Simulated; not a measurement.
# How long does r²SCAN take for C3H4Mg?

C3H4Mg has 8 atoms, and is taken here as neutral and with spin multiplicity 1. A run at the r²SCAN-D4/def2-SVP level (80 basis functions) finished in 2.5 s, on 2 threads of an Intel Xeon at 2.5 GHz (Skylake/Cascade Lake). Every run below took under ten seconds.

Neighbour distances: Mg–C 2.25 to 2.64 Å, C–C 1.27 to 1.37 Å, Mg–H 1.83 Å, C–H 1.07 to 1.23 Å. Single points, run with an electronic-structure code. Each run used 2 threads of an Intel Xeon at 2.5 GHz (Skylake/Cascade Lake).

| Method | Basis | Energy (hartree) | HOMO–LUMO gap (eV) | Wall time | Notes |
| --- | --- | --- | --- | --- | --- |
| r²SCAN-D4 | def2-SVP (80 functions) | −316.43116 | 2.36 | 2.5 s | no search from other starts |
| HF | STO-3G (28 functions) | −311.41307 | – | 0.39 s |  |

No cost ratio is given, since the runs differ in settings.

The r²SCAN-D4/def2-SVP run was launched with `dft run input.yaml --threads 2 --pin off --max-ram 4350MiB --events-out events.jsonl --progress --plain --runs-dir runs`.

Each time is the wall time of a single run on a shared host, where other jobs can slow it. The program was a development build of December 2026, and later builds may differ in speed. Unless noted, its times include a search for a lower state from other starts. Results belong to these settings; their convergence is not shown here.
